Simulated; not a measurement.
# The cost of calculations on C5H5BrS

C5H5BrS (SMILES SC1=CC=C(Br)C1) has 12 atoms, and is taken here as neutral and with spin multiplicity 1. A run at the CCSD(T)/def2-SVP level (145 basis functions) took 48 s, on 2 threads of an Intel Xeon at 2.7 GHz. Every run below took under a minute.

Neighbour distances include: C–Br 1.87 Å, C–S 1.75 Å, C–C 1.35 to 1.50 Å, S–H 1.35 Å. Single points, run with an electronic-structure code. Each run used 2 threads of an Intel Xeon at 2.7 GHz.

| Method | Basis | Energy (hartree) | Correlation energy (hartree) | Wall time | Notes |
| --- | --- | --- | --- | --- | --- |
| MP2 | def2-TZVPP (315 functions) | −3163.48471 | −1.24990 | 22 s | 19 frozen orbitals |
| CCSD(T) | def2-SVP (145 functions) | −3162.67718 | −1.10798 | 48 s | 19 frozen orbitals |

No cost ratio is given, since the runs differ in settings.

Another geometry was used too. Neighbour distances include: C–Br 1.88 Å, C–S 1.75 Å, C–C 1.34 to 1.50 Å, S–H 1.33 Å. Single point, computed with an electronic-structure code. Settings: def2-SVP (145 functions); no search from other starts. r²SCAN-D4 took 2.8 s on 2 threads of an Intel Xeon at 2.7 GHz. Result: energy −3165.12765 hartree, HOMO–LUMO gap 3.25 eV.

The CCSD(T)/def2-SVP run was launched with `dft run input.yaml --threads 2 --pin off --max-ram 5220MiB --events-out events.jsonl --progress --plain --runs-dir runs`.

Each time is the wall time of a single run on a shared host, where other jobs can slow it. The program was a development build of December 2026, and later builds may differ in speed. Unless noted, its times include a search for a lower state from other starts. The results hold for the settings shown, and need not be converged.
